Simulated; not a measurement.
# How long does HSE06 take for Hf27AlC3H9O54?

The system is a slab of composition Hf27AlC3H9O54. A run at the HSE06-D3(BJ) level (94 atoms, 1×1×1 k mesh) needed 17 s, on one NVIDIA H100 GPU and 4 threads of an AMD EPYC 7R13 (Zen 3).

Cell: 94 atoms, edges of 10.776, 10.776 and 22.832 Å, angles of 90°, 90° and 60°. Single points, computed with an electronic-structure code. Settings: a 1×1×1 k mesh; no spin polarisation. Each run used one NVIDIA H100 GPU and 4 threads of an AMD EPYC 7R13 (Zen 3).
- PBE (plane waves to 420 eV with PAW; also forces): 2.2 s; gap 3.50 eV, largest force 0.637 eV/Å
- r²SCAN (plane waves to 500 eV with PAW; also forces): 5.0 s; gap 3.92 eV, largest force 0.704 eV/Å
- HSE06-D3(BJ) (plane waves to 420 eV with PAW): 17 s; gap 4.98 eV

No ratio to PBE is drawn for r²SCAN or HSE06-D3(BJ), since the runs differ in settings. From PBE to HSE06-D3(BJ) the gap goes from 3.50 to 4.98 eV. The forces show that the atoms are well away from equilibrium.

Times are wall-clock times, each measured once on a host shared with other jobs, which makes it rough. Other jobs may have used the GPU too. The times of the program are those of a development build of December 2026. Gaps lie between the cell's highest filled and lowest empty level on the k mesh. Results belong to these settings; their convergence is not shown here.
